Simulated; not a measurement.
# MgAl2O4: results and run times by method

The system is a periodic cell of composition MgAl2O4. A run at the HSE06 level (56 atoms, 1×1×1 shifted k mesh) needed 41 s, on one NVIDIA H100 GPU and 2 threads of an AMD EPYC 7R13 (Zen 3). Every run below took under a minute.

Cell: 56 atoms, space group Fd-3m, edges of 8.106 Å, angles of 90°, 9.51 Å³ per atom. Single points with forces, populations and analysis of states, run with an electronic-structure code. Settings: a 1×1×1 shifted k mesh; no spin polarisation; symmetry off. Each run used one NVIDIA H100 GPU and 2 threads of an AMD EPYC 7R13 (Zen 3).

| Method | Basis | Gap (eV) | Largest force (eV/Å) | Wall time | Notes |
| --- | --- | --- | --- | --- | --- |
| PBEsol | PAW, 420 eV | 6.16 | 0.020 | 17 s | also stress |
| r²SCAN | PAW, 500 eV | 7.06 | 0.080 | 22 s |  |
| HSE06 | PAW, 420 eV | 8.08 | 0.111 | 41 s |  |

No ratio to PBEsol is drawn for r²SCAN or HSE06, since the runs differ in settings. From PBEsol to HSE06 the gap goes from 6.16 to 8.08 eV.

The HSE06 run was launched with `dft run in.yaml --threads 2 --pin off --max-ram 30400MiB --runs-dir r --events-out ev --progress --plain --backend cuda --devices 0, --max-vram 18GiB`.

Times are wall-clock times, each measured once on a host shared with other jobs, which makes it rough. Other jobs may have used the GPU too. The times of the program are those of a development build of December 2026. Gaps are read on the k mesh, which can miss the band edges. The 1×1×1 mesh is coarse, and a denser one would cost more. The results hold for the settings shown, and need not be converged.
